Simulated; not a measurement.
# Timings for C5H5FOS: r²SCAN, CCSD(T) and more

C5H5FOS (SMILES Oc1cc(CF)cs1) has 13 atoms, and is taken here as neutral and with spin multiplicity 1. A run at the CCSD(T)/def2-SVP level (141 basis functions) finished in 32 s, on 4 threads of an Arm Neoverse V1.

Neighbour distances include: C–S 1.74 to 1.75 Å, C–F 1.38 Å, C–O 1.35 Å, C–C 1.37 to 1.50 Å. Single points, computed with an electronic-structure code. Each one ran with 4 threads of an Arm Neoverse V1.
- MP2 (def2-TZVPP, 329 functions; 12 frozen orbitals): 9.9 s; energy −765.66216 hartree, correlation energy −1.45529 hartree
- CCSD(T) (def2-SVP, 141 functions; 12 frozen orbitals): 32 s; energy −764.87728 hartree, correlation energy −1.24278 hartree

No ratio is drawn from the two times, since the runs differ in settings.

Another geometry was used too. Neighbour distances include: C–S 1.72 to 1.74 Å, C–F 1.37 Å, C–O 1.35 Å, C–C 1.36 to 1.50 Å. Single point, computed with an electronic-structure code. Settings: def2-SVP (141 functions); no search from other starts. r²SCAN-D4 took 1.9 s on 4 threads of an Arm Neoverse V1. Result: energy −766.15421 hartree.

The CCSD(T)/def2-SVP run was launched with `dft run input.yaml --threads 4 --pin off --max-ram 7830MiB --events-out events.jsonl --progress --plain --runs-dir runs`.

Each time is the wall time of a single run on a host shared with other jobs, which makes it rough. The program was a development build of December 2026, and later builds may differ in speed. Unless noted, its times include a search for a lower state from other starts. The results hold for the settings shown, and need not be converged.
